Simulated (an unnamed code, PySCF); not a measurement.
# C4H5FN2 at 3 levels of theory: results, times and hardware

C4H5FN2 (SMILES Cn1nccc1F) has 12 atoms, and is taken here as neutral and with spin multiplicity 1. An NMR calculation at the PBE0/pcSseg-1 level (144 basis functions) finished in 14 s in PySCF, on 1 thread of an Arm Neoverse V1.

Neighbour distances include: C–F 1.33 Å, N–N 1.33 Å, C–N 1.32 to 1.44 Å, C–C 1.37 to 1.40 Å. NMR calculations, run with PySCF 2.14.0 (with in-house routines). Settings: density fitting. Each run used 1 thread of an Arm Neoverse V1.

| Method | Basis | Mean C shielding (ppm) | Mean H shielding (ppm) | HOMO–LUMO gap (eV) | Wall time | Notes |
| --- | --- | --- | --- | --- | --- | --- |
| OLYP | pcSseg-0 (73 functions) | 80.9 | 28.30 | 5.69 | 6.0 s | continuum solvent, chloroform |
| PBE0 | pcSseg-1 (144 functions) | 79.6 | 26.78 | 7.69 | 14 s | also field gradients |

No cost ratio is given, since the runs differ in settings.

Neighbour distances include: C–F 1.33 Å, N–N 1.33 Å, C–N 1.32 to 1.44 Å, C–C 1.37 to 1.40 Å. Single point, run with the unnamed code. Settings: def2-SVP (123 functions); no search from other starts. r²SCAN-D4 result: energy −364.28384 hartree.

The r²SCAN-D4/def2-SVP run was launched with `dft run input.yaml --threads 2 --pin off --max-ram 4350MiB --events-out events.jsonl --progress --plain --runs-dir runs`.

Each time is the wall time of a single run on a shared host, where other jobs can slow it. The results hold for the settings shown, and need not be converged.
